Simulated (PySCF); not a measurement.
# C19H17OP: results and run times by method

C19H17OP (SMILES O=P(Cc1ccccc1)(c1ccccc1)c1ccccc1) has 38 atoms, and is taken here as neutral and with spin multiplicity 1. An NMR calculation at the PBE0/pcSseg-2 level (1001 basis functions) took 1.9 min in PySCF, on 4 threads of an Arm Neoverse V2. Every run below took under five minutes.

Neighbour distances: P–O 1.50 Å, C–P 1.82 to 1.84 Å, C–C 1.39 to 1.50 Å, C–H 1.09 to 1.10 Å. NMR calculations, computed with PySCF 2.14.0 (with in-house routines). Settings: pcSseg-2 (1001 functions); density fitting. Hardware for each run: 4 threads of an Arm Neoverse V2.
- KT3: 56 s; mean C shielding 57.8 ppm, mean H shielding 24.44 ppm, HOMO–LUMO gap 3.93 eV
- PBE0: 1.9 min; mean C shielding 49.2 ppm, mean H shielding 24.08 ppm, HOMO–LUMO gap 5.73 eV

No ratio is drawn from the two times, since the runs differ in settings.

Each time is the wall time of a single run on a shared host, where other jobs can slow it. The results hold for the settings shown, and need not be converged.
